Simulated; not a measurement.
The cost of calculations on CH5GeS

CH5GeS (SMILES [CH3][Ge][SH2]) has 8 atoms, and is taken here as neutral and with spin multiplicity 2. A run at the r²SCAN-D4/def2-SVP level (89 basis functions) took 2.7 s, on 2 threads of an Arm Neoverse V2. Every run below took under ten seconds.

Neighbour distances: Ge–S 2.41 Å, Ge–C 2.04 Å, S–H 1.37 Å, C–H 1.09 Å. Single points, computed with an electronic-structure code. Settings: unrestricted. Hardware for each run: 2 threads of an Arm Neoverse V2.

Method     Basis                    Energy (hartree)  Wall time  Notes
r²SCAN-D4  def2-SVP (89 functions)  −2515.78173       2.7 s      no search from other starts
HF         STO-3G (37 functions)    −2485.14758       0.22 s

No cost ratio is given, since the runs differ in settings.

The r²SCAN-D4/def2-SVP run was launched with:
    dft run input.yaml --threads 2 --pin off --max-ram 4350MiB --events-out events.jsonl --progress --plain --runs-dir runs

Each time is the wall time of a single run on a host shared with other jobs, which makes it rough. The program was a development build of December 2026, and later builds may differ in speed. Unless noted, its times include a search for a lower state from other starts. Results belong to these settings; their convergence is not shown here.
